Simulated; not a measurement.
# SiTe2 at 10 levels of theory: results, times and hardware

SiTe2 has 3 atoms, and is taken here as neutral and with spin multiplicity 3, which need not be its ground state. A run at the CCSD(T)/def2-TZVPP level (142 basis functions) needed 12 s, on 4 threads of an AMD EPYC 9R45 (Zen 5), building on an earlier run.

Neighbour distances: Te–Te 3.19 Å, Si–Te 2.51 Å. Single points, computed with an electronic-structure code. Settings: unrestricted; no search from other starts; core potential; started from an earlier run. Each one ran with 4 threads of an AMD EPYC 9R45 (Zen 5).

| Method | Basis | Energy (hartree) | Correlation energy (hartree) | Wall time | Notes |
| --- | --- | --- | --- | --- | --- |
| BLYP-D4 | def2-TZVP (137 functions) | −825.47564 | – | 0.75 s |  |
| PBE-D4 | def2-TZVP (137 functions) | −825.41229 | – | 0.75 s |  |
| r²SCAN-D4 | def2-TZVP (137 functions) | −825.74273 | – | 1.7 s |  |
| HF | def2-TZVP (137 functions) | −822.95712 | – | 1.5 s |  |
| BHLYP-D4 | def2-TZVP (137 functions) | −825.44574 | – | 2.3 s |  |
| CAM-B3LYP-D4 | def2-TZVP (137 functions) | −825.54439 | – | 2.5 s |  |
| PBE0-D4 | def2-TZVP (137 functions) | −825.46343 | – | 1.2 s |  |
| MP2 | def2-TZVP (137 functions) | −823.94401 | −0.98687 | 1.2 s | 13 frozen orbitals |
| RPA@PBE | def2-TZVP (137 functions) | −824.21873 | −1.30780 | 1.6 s | 13 frozen orbitals |
| CCSD(T) | def2-TZVPP (142 functions) | −823.94206 | −0.98478 | 12 s | 13 frozen orbitals |

No ratio to PBE-D4/def2-TZVP is drawn for the higher levels, because of different settings or a start from an earlier run. ⟨S²⟩ of the unrestricted determinant reaches 2.32, against 2.00 for a pure spin state.

The CCSD(T)/def2-TZVPP run was launched with `dft run in.yaml --threads 4 --pin off --events-out ev --progress --plain --max-ram 3916MiB`.

Times are wall-clock times, each measured once on a shared host, where other jobs can slow it. The program was a development build of December 2026, and later builds may differ in speed. Results belong to these settings; their convergence is not shown here.
